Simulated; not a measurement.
The cost of calculations on BeAl3

The system is a crystal of composition BeAl3. A relaxation of cell and atoms at the r²SCAN level (4 atoms, 12×12×12 k mesh) took 20 s, on 1 thread of a virtual AMD Turin (Zen 5). Every run below took under a minute.

Starting cell: 4 atoms, space group Pm-3m, edges of 3.860 Å, angles of 90°, 14.38 Å³ per atom. Relaxations of cell and atoms, computed with an electronic-structure code. Settings: a 12×12×12 k mesh; no spin polarisation.

Method  Basis        Relaxed volume (Å³/atom)  Gap (eV)  Wall time  Hardware                             Notes
PBE     PAW, 420 eV  14.62                     none      12 s       1 thread, Arm Neoverse V2
r²SCAN  PAW, 500 eV  14.30                     none      20 s       1 thread, virtual AMD Turin (Zen 5)  also fields on a grid

No cost ratio is given, since the runs differ in hardware and settings.

The r²SCAN run was launched with:
    dft run input.yaml --threads 1 --pin off --max-ram 3072MiB --backend cpu --events-out ev --progress --plain --runs-dir out

Times are wall-clock times, each measured once on a host shared with other jobs, which makes it rough. The times of the program are those of a development build of December 2026. The results hold for the settings shown, and need not be converged.
